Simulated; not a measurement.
# What HF and r²SCAN cost for CH4ClSi2

CH4ClSi2 (SMILES [SiH3]C=[Si]Cl) has 8 atoms, and is taken here as neutral and with spin multiplicity 2. A run at the r²SCAN-D4/def2-SVP level (88 basis functions) needed 1.7 s, on 2 threads of an Intel Xeon 6975P-C (Granite Rapids). Every run below took under ten seconds.

Neighbour distances: Si–Cl 2.06 Å, Si–C 1.80 to 1.87 Å, Si–H 1.47 Å, C–H 1.09 Å. Single points, computed with an electronic-structure code. Settings: unrestricted. Hardware for each run: 2 threads of an Intel Xeon 6975P-C (Granite Rapids).
- r²SCAN-D4 (def2-SVP, 88 functions; no search from other starts): 1.7 s; energy −1079.18617 hartree
- HF (STO-3G, 36 functions): 0.16 s; energy −1065.49406 hartree

No cost ratio is given, since the runs differ in settings. ⟨S²⟩ of the unrestricted determinant reaches 1.05, against 0.75 for a pure spin state.

The r²SCAN-D4/def2-SVP run was launched with `dft run input.yaml --threads 2 --pin off --max-ram 4350MiB --events-out events.jsonl --progress --plain --runs-dir runs`.

Each time is the wall time of a single run on a shared host, where other jobs can slow it. The program was a development build of December 2026, and later builds may differ in speed. Unless noted, its times include a search for a lower state from other starts. The results hold for the settings shown, and need not be converged.
